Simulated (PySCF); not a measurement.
# The cost of calculations on C6H9F3

C6H9F3 (SMILES CCCCC(F)=C(F)F) has 18 atoms, and is taken here as neutral and with spin multiplicity 1. An NMR calculation at the PBE0/pcSseg-1 level (198 basis functions) finished in 50 s in PySCF, on 1 thread of an Arm Neoverse N1. Every run below took under a minute.

Neighbour distances: C–F 1.33 to 1.35 Å, C–C 1.33 to 1.54 Å, C–H 1.09 Å. NMR calculations, computed with PySCF 2.14.0 (with in-house routines). Settings: density fitting. Each one ran with 1 thread of an Arm Neoverse N1.

| Method | Basis | Mean C shielding (ppm) | Mean H shielding (ppm) | HOMO–LUMO gap (eV) | Wall time | Notes |
| --- | --- | --- | --- | --- | --- | --- |
| OLYP | pcseg-1 (171 functions) | 120.9 | 30.31 | 5.60 | 51 s |  |
| PBE0 | pcSseg-1 (198 functions) | 116.9 | 30.19 | 7.91 | 50 s | also field gradients |

No cost ratio is given, since the runs differ in settings.

Each time is the wall time of a single run on a host shared with other jobs, which makes it rough. Results belong to these settings; their convergence is not shown here.
